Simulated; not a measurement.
What r²SCAN and PBE0 cost for CH3F3SeTi

CH3F3SeTi (SMILES C[Se][Ti]([F])([F])[F]) has 9 atoms, and is taken here as neutral and with spin multiplicity 3, which need not be its ground state. A run at the PBE0/def2-SVPD level (188 basis functions) took 53 s, on 2 threads of an Arm Neoverse V2. Every run below took under a minute.

Neighbour distances: Ti–Se 2.39 Å, C–Se 1.97 Å, Ti–F 1.73 to 1.74 Å, C–H 1.10 Å. Single point, run with an electronic-structure code. Settings: def2-SVPD (188 functions); unrestricted. PBE0 took 53 s on 2 threads of an Arm Neoverse V2. Result: energy −3589.16734 hartree.

Another geometry was used too. Neighbour distances: Ti–Se 2.37 Å, C–Se 2.00 Å, Ti–F 1.69 to 1.71 Å, C–H 1.09 Å. Single point, run with an electronic-structure code. Settings: def2-SVP (134 functions); unrestricted; no search from other starts. r²SCAN-D4 took 16 s on 2 threads of an Arm Neoverse V2. Result: energy −3589.77000 hartree.

The PBE0/def2-SVPD run was launched with:
    dft run input.yaml --threads 2 --pin off --max-ram 6090MiB --events-out events.jsonl --progress --plain --runs-dir runs

Each time is the wall time of a single run on a shared host, where other jobs can slow it. The times of the program are those of a development build of December 2026. Unless noted, its times include a search for a lower state from other starts. Results belong to these settings; their convergence is not shown here.
